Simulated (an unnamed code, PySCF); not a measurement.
# Timings for C4H5ClF2: r²SCAN and more

C4H5ClF2 (SMILES FC1CC(F)C1Cl) has 12 atoms, and is taken here as neutral and with spin multiplicity 1.

Neighbour distances: C–Cl 1.77 Å, C–F 1.36 to 1.37 Å, C–C 1.54 to 1.55 Å, C–H 1.09 Å. Single points, computed with the unnamed code. Hardware for each run: 2 threads of an Intel Xeon at 2.7 GHz.

| Method | Basis | Energy (hartree) | Wall time | Notes |
| --- | --- | --- | --- | --- |
| r²SCAN-D4 | def2-SVP (127 functions) | −814.66311 | 2.2 s | no search from other starts |
| HF | STO-3G (44 functions) | −803.17700 | 0.43 s |  |

No ratio is drawn from the two times, since the runs differ in settings.

Neighbour distances: C–Cl 1.77 Å, C–F 1.36 to 1.37 Å, C–C 1.54 to 1.55 Å, C–H 1.09 Å. NMR calculation with field gradients and fields on a grid, run with PySCF 2.14.0 (with in-house routines). Settings: pcSseg-1 (151 functions); density fitting; PBE0. Result: mean C shielding 115.0 ppm, mean H shielding 27.71 ppm, HOMO–LUMO gap 8.68 eV.

The r²SCAN-D4/def2-SVP run was launched with `dft run input.yaml --threads 2 --pin off --max-ram 4350MiB --events-out events.jsonl --progress --plain --runs-dir runs`.

Times are wall-clock times, each measured once on a shared host, where other jobs can slow it. The unnamed code was a development build of December 2026, and later builds may differ in speed. Unless noted, its times include a search for a lower state from other starts. Results belong to these settings; their convergence is not shown here.
